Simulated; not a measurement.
# Timings for C2H2OSe: PBE, CCSD(T) and more

C2H2OSe has 6 atoms, and is taken here as neutral and with spin multiplicity 1. A run at the CCSD(T)/def2-TZVPP level (169 basis functions) took 82 s, on 2 threads of an Arm Neoverse V1. Every run below took under five minutes.

Neighbour distances include: C–Se 1.90 Å, C–O 1.15 Å, C–C 1.31 Å, Se–H 1.48 Å. Single points, computed with an electronic-structure code. Settings: def2-TZVPP (169 functions). Each run used 2 threads of an Arm Neoverse V1.

| Method | Energy (hartree) | Correlation energy (hartree) | HOMO–LUMO gap (eV) | Wall time | Notes |
| --- | --- | --- | --- | --- | --- |
| PBE-D4 | −2553.68885 | – | – | 2.1 s |  |
| r²SCAN-D4 | −2554.12416 | – | – | 4.6 s |  |
| B3LYP-D4 | −2554.26011 | – | – | 3.1 s |  |
| PBE0-D4 | −2553.76115 | – | 5.63 | 3.3 s |  |
| ωB97M-V | −2554.03072 | – | – | 12 s |  |
| CCSD(T) | −2552.48061 | −0.85126 | – | 82 s | 12 frozen orbitals |

On like hardware and at like settings, r²SCAN-D4 took about 2.2 times as long as PBE-D4, ωB97M-V about 5.5 times and CCSD(T) about 39 times.

The CCSD(T) run was launched with `dft run in.yaml --threads 2 --pin off --events-out ev --progress --plain --max-ram 4352MiB`.

Times are wall-clock times, each measured once on a shared host, where other jobs can slow it. The times of the program are those of a development build of December 2026. Unless noted, its times include a search for a lower state from other starts. Results belong to these settings; their convergence is not shown here.
